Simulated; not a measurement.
# How long does r²SCAN take for C3H8Ge2O?

C3H8Ge2O has 14 atoms, and is taken here as neutral and with spin multiplicity 1. A run at the r²SCAN-D4/def2-SVP level (160 basis functions) took 1.2 s, on 4 threads of an Intel Xeon 6975P-C (Granite Rapids). Every run below took under ten seconds.

Neighbour distances include: Ge–O 1.76 Å, Ge–C 1.94 to 2.41 Å, C–O 1.34 Å, C–C 1.34 to 1.51 Å. Single points, computed with an electronic-structure code. Each run used 4 threads of an Intel Xeon 6975P-C (Granite Rapids).
- r²SCAN-D4 (def2-SVP, 160 functions; no search from other starts): 1.2 s; energy −4347.53071 hartree
- HF (STO-3G, 64 functions): 0.24 s; energy −4294.22383 hartree

No cost ratio is given, since the runs differ in settings.

The r²SCAN-D4/def2-SVP run was launched with `dft run input.yaml --threads 4 --pin off --max-ram 7830MiB --events-out events.jsonl --progress --plain --runs-dir runs`.

Each time is the wall time of a single run on a shared host, where other jobs can slow it. The program was a development build of December 2026, and later builds may differ in speed. Unless noted, its times include a search for a lower state from other starts. Results belong to these settings; their convergence is not shown here.
